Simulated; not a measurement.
# What r²SCAN and CCSD(T) cost for C4H5BrClF

C4H5BrClF (SMILES CC(F)C(Br)=CCl) has 12 atoms, and is taken here as neutral and with spin multiplicity 1. A run at the CCSD(T)/def2-SVP level (145 basis functions) needed 18 s, on 4 threads of an Intel Xeon Platinum 8375C (Ice Lake).

Neighbour distances include: C–Br 1.89 Å, C–Cl 1.72 Å, C–F 1.37 Å, C–C 1.34 to 1.51 Å. Single points, run with an electronic-structure code. Each run used 4 threads of an Intel Xeon Platinum 8375C (Ice Lake).
- MP2 (def2-TZVPP, 315 functions; 19 frozen orbitals): 7.5 s; energy −3287.19532 hartree, correlation energy −1.37632 hartree
- CCSD(T) (def2-SVP, 145 functions; 19 frozen orbitals): 18 s; energy −3286.22409 hartree, correlation energy −1.17699 hartree

No ratio is drawn from the two times, since the runs differ in settings.

Another geometry was used too. Neighbour distances include: C–Br 1.90 Å, C–Cl 1.71 Å, C–F 1.38 Å, C–C 1.33 to 1.53 Å. Single point, run with an electronic-structure code. Settings: def2-SVP (145 functions); no search from other starts. r²SCAN-D4 took 1.1 s on 4 threads of an Intel Xeon Platinum 8375C (Ice Lake). Result: energy −3288.78484 hartree.

The CCSD(T)/def2-SVP run was launched with `dft run input.yaml --threads 4 --pin off --max-ram 7830MiB --events-out events.jsonl --progress --plain --runs-dir runs`.

Times are wall-clock times, each measured once on a shared host, where other jobs can slow it. The times of the program are those of a development build of December 2026. Unless noted, its times include a search for a lower state from other starts. Results belong to these settings; their convergence is not shown here.
